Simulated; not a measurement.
The cost of calculations on CH3FMoOS

CH3FMoOS has 8 atoms, and is taken here as neutral and with spin multiplicity 1. A run at the CCSD(T)/def2-SVP level (106 basis functions) took 13 s, on 2 threads of an AMD EPYC 9R45 (Zen 5). Every run below took under a minute.

Neighbour distances include: Mo–S 2.08 Å, Mo–F 1.84 Å, Mo–O 1.80 Å, C–O 1.40 Å. Single points, computed with an electronic-structure code. Settings: core potential. Each one ran with 2 threads of an AMD EPYC 9R45 (Zen 5).

Method   Basis                       Energy (hartree)  Correlation energy (hartree)  Wall time  Notes
MP2      def2-TZVPP (233 functions)  −680.50717        −1.36225                      6.6 s      8 frozen orbitals
CCSD(T)  def2-SVP (106 functions)    −679.76888        −1.05355                      13 s       8 frozen orbitals

No cost ratio is given, since the runs differ in settings.

Another geometry was used too. Neighbour distances include: Mo–S 2.14 Å, Mo–F 1.75 Å, Mo–O 1.70 Å, C–O 1.39 Å. Single point, run with an electronic-structure code. Settings: def2-SVP (106 functions); no search from other starts; core potential. r²SCAN-D4 took 0.84 s on 2 threads of an AMD EPYC 9R45 (Zen 5). Result: energy −681.05390 hartree, HOMO–LUMO gap 1.19 eV.

The CCSD(T)/def2-SVP run was launched with:
    dft run input.yaml --threads 2 --pin off --max-ram 5220MiB --events-out events.jsonl --progress --plain --runs-dir runs

Each time is the wall time of a single run on a shared host, where other jobs can slow it. The times of the program are those of a development build of December 2026. Unless noted, its times include a search for a lower state from other starts. Results belong to these settings; their convergence is not shown here.
